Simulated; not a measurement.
# The cost of calculations on AlSnSiH6

AlSnSiH6 (SMILES [AlH3-][SnH+][SiH2]) has 9 atoms, and is taken here as neutral and with spin multiplicity 2. A run at the r²SCAN-D4/def2-SVP level (92 basis functions) needed 4.5 s, on 2 threads of an Arm Neoverse V2. Every run below took under ten seconds.

Neighbour distances include: Sn–Si 2.53 Å, Al–Sn 2.85 Å, Sn–H 1.80 Å, Si–H 1.48 Å. Single points, computed with an electronic-structure code. Settings: unrestricted. Hardware for each run: 2 threads of an Arm Neoverse V2.
- r²SCAN-D4 (def2-SVP, 92 functions; no search from other starts; core potential): 4.5 s; energy −749.57455 hartree
- HF (STO-3G, 51 functions): 2.4 s; energy −6491.24676 hartree

No ratio is drawn from the two times, since the runs differ in settings.

The r²SCAN-D4/def2-SVP run was launched with `dft run input.yaml --threads 2 --pin off --max-ram 4350MiB --events-out events.jsonl --progress --plain --runs-dir runs`.

Each time is the wall time of a single run on a shared host, where other jobs can slow it. The program was a development build of December 2026, and later builds may differ in speed. Unless noted, its times include a search for a lower state from other starts. The results hold for the settings shown, and need not be converged.
